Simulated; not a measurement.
# The cost of calculations on Al6As6

The system is an interface cell of composition Al6As6. A relaxation of the atoms and part of the cell at the r²SCAN level (12 atoms, 9×9×2 k mesh) finished in 59 s, on 4 threads of an Intel Xeon Platinum 8488C (Sapphire Rapids). Every run below took under a minute.

Starting cell: 12 atoms, edges of 4.014, 4.014 and 19.665 Å, angles of 90°, 90° and 120°. Relaxation of the atoms and part of the cell, run with an electronic-structure code. Further output: fields on a grid. Settings: plane waves to 500 eV with PAW (an earlier set); a 9×9×2 k mesh; no spin polarisation. r²SCAN took 59 s on 4 threads of an Intel Xeon Platinum 8488C (Sapphire Rapids). Result: gap 2.08 eV.

Another structure of this composition, at the start: 12 atoms, edges of 4.050, 4.050 and 19.841 Å, angles of 90°, 90° and 120°. Relaxation of the atoms and part of the cell, run with an electronic-structure code. Further output: populations. Settings: plane waves to 420 eV with PAW; a 12×12×2 k mesh; no spin polarisation. PBE took 34 s on 2 threads of an AMD EPYC 9R45 (Zen 5). Result: gap 0.17 eV.

The r²SCAN run was launched with `dft run input.yaml --threads 4 --pin off --max-ram 10240MiB --backend cpu --events-out ev --progress --plain --runs-dir out`.

Times are wall-clock times, each measured once on a host shared with other jobs, which makes it rough. The program was a development build of December 2026, and later builds may differ in speed. Gaps lie between the cell's highest filled and lowest empty level on the k mesh. Results belong to these settings; their convergence is not shown here.
